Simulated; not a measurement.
W30Sn: results and run times by method

The system is a supercell of composition W30Sn. A run at the r²SCAN level (31 atoms, 2×2×2 k mesh) finished in 19 s, on 8 threads of an Intel Xeon Platinum 8488C (Sapphire Rapids). Every run below took under a minute.

Cell: 31 atoms, edges of 9.006 Å, angles of 60°, 16.66 Å³ per atom. Single points with forces, computed with an electronic-structure code. Settings: no spin polarisation. Each run used 8 threads of an Intel Xeon Platinum 8488C (Sapphire Rapids).

Method  Basis                         k mesh  Gap (eV)  Largest force (eV/Å)  Wall time
PBE     PAW (an earlier set), 420 eV  4×4×4   none      0.200                 52 s
r²SCAN  PAW (an earlier set), 500 eV  2×2×2   none      0.120                 19 s

No ratio is drawn from the two times, since the runs differ in settings.

The r²SCAN run was launched with:
    dft run input.yaml --threads 8 --pin off --max-ram 18841MiB --backend cpu --events-out ev --progress --plain --runs-dir out

Times are wall-clock times, each measured once on a shared host, where other jobs can slow it. The program was a development build of December 2026, and later builds may differ in speed. Results belong to these settings; their convergence is not shown here.
